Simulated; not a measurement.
# What HF and r²SCAN cost for CH3AlGe

CH3AlGe has 6 atoms, and is taken here with a charge of −1 and with spin multiplicity 2. A run at the r²SCAN-D4/def2-SVPD level (106 basis functions) needed 3.3 s, on 2 threads of an Arm Neoverse V2. Every run below took under ten seconds.

Neighbour distances: Ge–C 1.84 Å, Al–C 1.93 Å, Al–H 1.64 to 1.68 Å, C–H 1.11 Å. Single points, computed with an electronic-structure code. Settings: unrestricted. Each run used 2 threads of an Arm Neoverse V2.
- r²SCAN-D4 (def2-SVPD, 106 functions; no search from other starts): 3.3 s; energy −2358.89137 hartree
- HF (STO-3G, 35 functions): 0.73 s; energy −2329.62867 hartree

No ratio is drawn from the two times, since the runs differ in settings. ⟨S²⟩ of the unrestricted determinant reaches 1.28, against 0.75 for a pure spin state.

The r²SCAN-D4/def2-SVPD run was launched with `dft run input.yaml --threads 2 --pin off --max-ram 4350MiB --events-out events.jsonl --progress --plain --runs-dir runs`.

Times are wall-clock times, each measured once on a shared host, where other jobs can slow it. The times of the program are those of a development build of December 2026. Unless noted, its times include a search for a lower state from other starts. Results belong to these settings; their convergence is not shown here.
